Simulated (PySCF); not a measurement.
# YbI2 at 2 levels of theory: results, times and hardware

YbI2 has 3 atoms, and is taken here as neutral and with spin multiplicity 1. A run at the M06-L level (83 basis functions) finished in 5.0 s in PySCF, on 2 threads of an Arm Neoverse V1, building on an earlier run. Every run below took under ten seconds.

Neighbour distances: Yb–I 2.94 Å. Single points with forces, computed with PySCF 2.14.0. Settings: Yb lcecp-0-SVP with ECP60, I def2-SVP with ECP28 (83 functions); density fitting; 14 f electrons in the core, outside the multiplicity; started from an earlier run. Hardware for each run: 2 threads of an Arm Neoverse V1.
- BP86: 4.2 s; energy −628.87060 hartree, HOMO–LUMO gap 3.04 eV, dipole 0.09 D
- M06-L: 5.0 s; energy −628.90483 hartree, HOMO–LUMO gap 3.98 eV, dipole 0.09 D

No ratio is drawn from the two times, because of a start from an earlier run.

The M06-L run was launched with `OMP_NUM_THREADS=2 python run.py`.

Times are wall-clock times, each measured once on a host shared with other jobs, which makes it rough. Results belong to these settings; their convergence is not shown here.
